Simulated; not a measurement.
# The cost of calculations on BeSnN2

The system is a crystal of composition BeSnN2. A run at the G₀W₀@PBE level (4 atoms, 4×4×4 k mesh) finished in 31 s, on one NVIDIA H100 GPU and 2 threads of an AMD EPYC 7R13 (Zen 3).

Cell: 4 atoms, space group P-4m2, edges of 3.222, 3.222 and 4.293 Å, angles of 90°, 11.14 Å³ per atom. Single points, run with an electronic-structure code. Settings: no spin polarisation.

| Method | Basis | k mesh | Gap (eV) | Pressure (GPa) | Largest force (eV/Å) | Wall time | Hardware | Notes |
| --- | --- | --- | --- | --- | --- | --- | --- | --- |
| PBE | PAW, 420 eV | 6×6×4 | 1.41 | 4.0 | 0.332 | 1.2 s | 4 threads, Arm Neoverse V1 | also forces, stress and fields on a grid |
| r²SCAN | PAW, 500 eV | 6×6×6 | 1.79 | 0.0 | 0.002 | 3.9 s | 2 threads, Arm Neoverse V1 | also forces and stress |
| HSE06 | PAW, 420 eV | 4×4×4 | 2.56 | −2.2 | 0.194 | 35 s | 4 threads, Arm Neoverse N1 | also forces, stress and bands on a path |
| PBE0 | PAW, 420 eV | 6×6×4 | 3.22 | −2.2 | 0.219 | 77 s | 2 threads, Arm Neoverse V1 | also forces, stress and bands on a path |
| G₀W₀@HSE06 | PAW, 420 eV | 4×4×4 | 2.95 | – | – | 28 s | 1 × NVIDIA H100 + 2 threads, AMD EPYC 7R13 (Zen 3) | 244 empty bands; screening to 180 eV; contour deformation |
| G₀W₀@PBE | PAW, 420 eV | 4×4×4 | 2.36 | – | – | 31 s | 1 × NVIDIA H100 + 2 threads, AMD EPYC 7R13 (Zen 3) | 474 empty bands; screening to 260 eV; contour deformation |
| G₀W₀@PBE0 | PAW, 420 eV | 4×4×4 | 3.14 | – | – | 71 s | 1 × NVIDIA H100 + 2 threads, AMD EPYC 7R13 (Zen 3) | 244 empty bands; screening to 180 eV; contour deformation |

No ratio to PBE is drawn for the higher levels, since the runs differ in hardware and settings. The gap is 1.81 eV wider with PBE0 than with PBE. The 2.95 eV of G₀W₀@HSE06 is a quasiparticle gap; its starting point has 2.56 eV.

The starting cell is the same as above. Relaxation of cell and atoms, run with an electronic-structure code. Settings: plane waves to 420 eV with PAW; a 6×6×4 k mesh; no spin polarisation. HSE06 took 2.9 min on 2 threads of an Arm Neoverse V1. Result: relaxed volume 11.03 Å³/atom, gap 2.63 eV.

Starting cell: 4 atoms, space group P-4m2, edges of 3.241, 3.241 and 4.331 Å, angles of 90°, 11.37 Å³ per atom. Relaxations of cell and atoms, run with an electronic-structure code. Settings: an 8×8×6 k mesh; no spin polarisation. Each one ran with 2 threads of an Arm Neoverse V1.

| Method | Basis | Relaxed volume (Å³/atom) | Gap (eV) | Wall time | Notes |
| --- | --- | --- | --- | --- | --- |
| LDA | PAW, 420 eV | 10.80 | 1.46 | 18 s |  |
| r²SCAN | PAW, 500 eV | 11.14 | 1.79 | 23 s | also fields on a grid |

No ratio is drawn from the two times, since the runs differ in settings.

The r²SCAN (relaxation) run was launched with `dft run input.yaml --threads 2 --pin off --max-ram 2211MiB --backend cpu --events-out ev --progress --plain --runs-dir out`.

Each time is the wall time of a single run on a shared host, where other jobs can slow it. Other jobs may have used the GPU too. The times of the program are those of a development build of December 2026. Gaps are read on the k mesh, which can miss the band edges. Results belong to these settings; their convergence is not shown here.
